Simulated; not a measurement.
Timings for Si2NH9S: PBE, CCSD(T) and more

Si2NH9S has 13 atoms, and is taken here as neutral and with spin multiplicity 1. A run at the CCSD(T)/def2-TZVPP level (283 basis functions) finished in 1.7 min, on 8 threads of an Arm Neoverse V1.

Neighbour distances include: Si–Si 2.35 Å, Si–N 1.74 Å, S–H 1.34 to 1.35 Å, Si–H 1.48 to 1.50 Å. No bond of normal length joins Si2NH7 and H2S, which come within 2.18 Å. The geometry need not be a minimum. Single points, run with an electronic-structure code. Each one ran with 8 threads of an Arm Neoverse V1.

Method     Basis                       Energy (hartree)  Correlation energy (hartree)  HOMO–LUMO gap (eV)  Wall time  Notes
LDA        def2-TZVPP (283 functions)  −1033.18662       –                             –                   1.0 s
PBE-D4     def2-TZVPP (283 functions)  −1036.86407       –                             –                   1.4 s
B97M-V     def2-TZVPP (283 functions)  −1037.15352       –                             –                   6.0 s
r²SCAN-D4  def2-TZVPP (283 functions)  −1037.29679       –                             –                   2.8 s
HF         STO-3G (41 functions)       −1023.34088       –                             –                   0.10 s
B3LYP-D4   def2-TZVPP (283 functions)  −1037.50044       –                             –                   2.0 s
PBE0-D4    def2-TZVPP (283 functions)  −1036.96452       –                             6.70                2.3 s
ωB97M-V    def2-TZVPP (283 functions)  −1037.29711       –                             –                   6.0 s
B2PLYP     def2-TZVPP (283 functions)  −1036.98837       –                             –                   3.8 s      16 frozen orbitals
MP2        def2-QZVPP (537 functions)  −1035.91684       −0.72480                      –                   16 s       16 frozen orbitals
RPA@PBE    def2-TZVPP (283 functions)  −1036.32611       −1.22601                      –                   3.5 s      16 frozen orbitals
CCSD(T)    def2-TZVPP (283 functions)  −1035.93411       −0.77453                      –                   1.7 min    16 frozen orbitals

At the same numerical settings on the same kind of machine, B2PLYP/def2-TZVPP took about 2.6 times as long as PBE-D4/def2-TZVPP, RPA@PBE/def2-TZVPP about 2.4 times and CCSD(T)/def2-TZVPP about 70 times. No ratio to PBE-D4/def2-TZVPP is drawn for MP2/def2-QZVPP, since the runs differ in settings.

The CCSD(T)/def2-TZVPP run was launched with:
    dft run in.yaml --threads 8 --pin off --events-out ev --progress --plain --max-ram 19148MiB

Each time is the wall time of a single run on a shared host, where other jobs can slow it. The times of the program are those of a development build of December 2026. Unless noted, its times include a search for a lower state from other starts. Results belong to these settings; their convergence is not shown here.
